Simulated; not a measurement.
# The cost of calculations on BSnH3S

BSnH3S has 6 atoms, and is taken here as neutral and with spin multiplicity 1. A run at the CCSD(T)/def2-TZVPP level (165 basis functions) finished in 16 s, on 2 threads of an Arm Neoverse V2.

Neighbour distances include: Sn–S 2.77 Å, B–Sn 2.13 Å, B–S 1.84 Å, S–H 1.37 Å. Single points, run with an electronic-structure code. Settings: def2-TZVPP (165 functions); core potential. Hardware for each run: 2 threads of an Arm Neoverse V2.

| Method | Energy (hartree) | Correlation energy (hartree) | HOMO–LUMO gap (eV) | Wall time | Notes |
| --- | --- | --- | --- | --- | --- |
| PBE-D4 | −638.88720 | – | – | 1.8 s |  |
| r²SCAN-D4 | −639.12987 | – | – | 3.8 s |  |
| B3LYP-D4 | −639.20020 | – | – | 2.5 s |  |
| PBE0-D4 | −638.92818 | – | 3.02 | 2.4 s |  |
| ωB97M-V | −638.99669 | – | – | 9.0 s |  |
| CCSD(T) | −637.90095 | −0.66543 | – | 16 s | 10 frozen orbitals |

With matching settings and hardware, r²SCAN-D4 took about 2.1 times as long as PBE-D4, ωB97M-V about 5.1 times and CCSD(T) about 8.9 times.

The CCSD(T) run was launched with `dft run in.yaml --threads 2 --pin off --events-out ev --progress --plain --max-ram 4352MiB`.

Times are wall-clock times, each measured once on a host shared with other jobs, which makes it rough. The program was a development build of December 2026, and later builds may differ in speed. Unless noted, its times include a search for a lower state from other starts. The results hold for the settings shown, and need not be converged.
